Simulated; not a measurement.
# What PBE and MP2 cost for C6F6Si3

C6F6Si3 has 15 atoms, and is taken here as neutral and with spin multiplicity 1. A run at the MP2/def2-SVP level (222 basis functions) finished in 11 s, on 4 threads of an Arm Neoverse V1, building on an earlier run. Every run below took under a minute.

Neighbour distances: Si–F 1.60 Å, Si–C 1.82 Å, C–C 1.23 Å. Single points, computed with an electronic-structure code. Settings: no search from other starts. Hardware for each run: 4 threads of an Arm Neoverse V1.

| Method | Basis | Energy (hartree) | Correlation energy (hartree) | HOMO–LUMO gap (eV) | Wall time | Notes |
| --- | --- | --- | --- | --- | --- | --- |
| PBE-D4 | def2-SVP (222 functions) | −1694.24020 | – | 4.84 | 4.2 s | started from an earlier run |
| r²SCAN-D4 | def2-TZVP (483 functions) | −1696.43060 | – | 5.16 | 24 s | started from an earlier run; also forces |
| HF | def2-TZVP (483 functions) | −1691.35651 | – | 12.89 | 28 s | started from an earlier run |
| B3LYP-D4 | def2-TZVP (483 functions) | −1696.95522 | – | 6.40 | 28 s | started from an earlier run |
| PBE0-D4 | def2-SVP (222 functions) | −1694.31781 | – | 6.90 | 6.5 s | started from an earlier run |
| B2GP-PLYP | 6-31G (147 functions) | −1694.36923 | – | – | 7.5 s | 27 frozen orbitals |
| MP2 | def2-SVP (222 functions) | −1692.07023 | −2.09111 | – | 11 s | 27 frozen orbitals; started from an earlier run |

No ratio to PBE-D4/def2-SVP is drawn for the higher levels, because of different settings or a start from an earlier run.

The MP2/def2-SVP run was launched with `dft run in.yaml --threads 4 --pin off --events-out ev --progress --plain --max-ram 6963MiB`.

Each time is the wall time of a single run on a shared host, where other jobs can slow it. The times of the program are those of a development build of December 2026. Results belong to these settings; their convergence is not shown here.
